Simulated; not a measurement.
# C6H10N2: results and run times by method

C6H10N2 (SMILES CCc1c[nH]c(C)n1) has 18 atoms, and is taken here as neutral and with spin multiplicity 1. A run at the CCSD(T)/def2-SVP level (162 basis functions) took 66 s, on 4 threads of an Arm Neoverse V1. Every run below took under five minutes.

Neighbour distances: C–N 1.33 to 1.38 Å, C–C 1.39 to 1.53 Å, N–H 1.02 Å, C–H 1.09 to 1.11 Å. Single points, computed with an electronic-structure code. Each one ran with 4 threads of an Arm Neoverse V1.

| Method | Basis | Energy (hartree) | Correlation energy (hartree) | Wall time | Notes |
| --- | --- | --- | --- | --- | --- |
| MP2 | def2-TZVPP (388 functions) | −343.46152 | −1.40565 | 14 s | 8 frozen orbitals |
| CCSD(T) | def2-SVP (162 functions) | −342.94062 | −1.26003 | 66 s | 8 frozen orbitals |

No ratio is drawn from the two times, since the runs differ in settings.

Another geometry was used too. Neighbour distances: C–N 1.30 to 1.37 Å, C–C 1.37 to 1.53 Å, N–H 1.01 Å, C–H 1.07 to 1.09 Å. Single point, run with an electronic-structure code. Settings: def2-SVP (162 functions); no search from other starts. r²SCAN-D4 took 2.5 s on 4 threads of an Arm Neoverse V1. Result: energy −343.72087 hartree.

The CCSD(T)/def2-SVP run was launched with `dft run input.yaml --threads 4 --pin off --max-ram 7830MiB --events-out events.jsonl --progress --plain --runs-dir runs`.

Each time is the wall time of a single run on a host shared with other jobs, which makes it rough. The program was a development build of December 2026, and later builds may differ in speed. Unless noted, its times include a search for a lower state from other starts. The results hold for the settings shown, and need not be converged.
